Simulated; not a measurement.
# The cost of calculations on K4Na4

K4Na4 has 8 atoms, and is taken here as neutral and with spin multiplicity 3, which need not be its ground state. A run at the PBE0/def2-TZVP level (260 basis functions) finished in 2.5 min, on 4 threads of an Arm Neoverse N1.

Neighbour distances: K–K 4.51 to 4.56 Å, K–Na 3.79 to 4.31 Å, Na–Na 3.56 to 3.75 Å. Single points, computed with an electronic-structure code. Settings: def2-TZVP (260 functions); unrestricted; no search from other starts. Each run used 4 threads of an Arm Neoverse N1.

| Method | Energy (hartree) | Wall time | Notes |
| --- | --- | --- | --- |
| PBE | −3047.56452 | 80 s | started from an earlier run |
| PBE0 | −3047.80510 | 2.5 min |  |

No ratio is drawn from the two times, since the runs differ in settings.

The PBE0 run was launched with `dft run in.yaml --threads 4 --pin off --events-out ev --progress --plain --max-ram 4787MiB`.

Times are wall-clock times, each measured once on a shared host, where other jobs can slow it. The program was a development build of December 2026, and later builds may differ in speed. Results belong to these settings; their convergence is not shown here.
